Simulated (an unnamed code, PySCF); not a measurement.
C2H9FSeSi2 at 3 levels of theory: results, times and hardware

C2H9FSeSi2 (SMILES CC([SiH3])[Se][SiH2]F) has 15 atoms, and is taken here as neutral and with spin multiplicity 1.

Neighbour distances include: Si–Se 2.25 Å, C–Se 2.00 Å, Si–F 1.60 Å, Si–C 1.91 Å. Single points, computed with the unnamed code. Each run used 4 threads of an Arm Neoverse V1.

Method     Basis                     Energy (hartree)  Wall time  Notes
r²SCAN-D4  def2-SVP (155 functions)  −3161.31107       2.0 s      no search from other starts
HF         STO-3G (60 functions)     −3122.91263       0.30 s

No ratio is drawn from the two times, since the runs differ in settings.

Another geometry was used too. Neighbour distances include: Si–Se 2.26 Å, C–Se 2.01 Å, Si–F 1.61 Å, Si–C 1.91 Å. NMR calculation with field gradients, run with PySCF 2.14.0 (with in-house routines). Settings: pcSseg-1 (185 functions); density fitting; PBE0. Result: mean C shielding 158.0 ppm, mean H shielding 28.06 ppm, HOMO–LUMO gap 5.81 eV.

The r²SCAN-D4/def2-SVP run was launched with:
    dft run input.yaml --threads 4 --pin off --max-ram 7830MiB --events-out events.jsonl --progress --plain --runs-dir runs

Times are wall-clock times, each measured once on a host shared with other jobs, which makes it rough. The times of the unnamed code are those of a development build of December 2026. Unless noted, its times include a search for a lower state from other starts. The results hold for the settings shown, and need not be converged.
